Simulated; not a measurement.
# The cost of calculations on CoCl2

CoCl2 has 3 atoms, and is taken here with a charge of −1 and with spin multiplicity 1. A run at the PBE0-D4/def2-TZVPD level (140 basis functions) needed 69 s, on 4 threads of an Arm Neoverse V1. Every run below took under five minutes.

Neighbour distances: Co–Cl 2.08 Å. Single points, computed with an electronic-structure code. Settings: def2-TZVPD (140 functions). Each one ran with 4 threads of an Arm Neoverse V1.
- PBE-D4 (no search from other starts; started from an earlier run): 5.5 s; energy −2302.72585 hartree
- PBE0-D4: 69 s; energy −2302.77967 hartree, HOMO–LUMO gap 3.02 eV

No cost ratio is given, since the runs differ in settings. The highest filled level lies above zero in at least one run, where the extra charge is then held only by the finite basis.

The PBE0-D4 run was launched with `dft run in.yaml --threads 4 --pin off --events-out ev --progress --plain --max-ram 3916MiB`.

Each time is the wall time of a single run on a host shared with other jobs, which makes it rough. The times of the program are those of a development build of December 2026. Unless noted, its times include a search for a lower state from other starts. Results belong to these settings; their convergence is not shown here.
